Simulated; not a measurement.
How long does r²SCAN take for BeTaRu2?

The system is a crystal of composition BeTaRu2. A relaxation of cell and atoms at the r²SCAN level (4 atoms, 14×14×14 k mesh) finished in 63 s, on 1 thread of an Intel Xeon Platinum 8488C (Sapphire Rapids).

Starting cell: 4 atoms, space group Fm-3m, edges of 4.271 Å, angles of 60°, 13.77 Å³ per atom. Relaxations of cell and atoms, run with an electronic-structure code. Settings: a 14×14×14 k mesh; no spin polarisation.

Method  Basis        Relaxed volume (Å³/atom)  Gap (eV)  Wall time  Hardware
PBE     PAW, 420 eV  13.75                     none      26 s       1 thread, Arm Neoverse V2
r²SCAN  PAW, 500 eV  13.52                     none      63 s       1 thread, Intel Xeon Platinum 8488C (Sapphire Rapids)

No cost ratio is given, since the runs differ in hardware and settings.

The r²SCAN run was launched with:
    dft run input.yaml --threads 1 --pin off --max-ram 2560MiB --backend cpu --events-out ev --progress --plain --runs-dir out

Times are wall-clock times, each measured once on a shared host, where other jobs can slow it. The program was a development build of December 2026, and later builds may differ in speed. The results hold for the settings shown, and need not be converged.
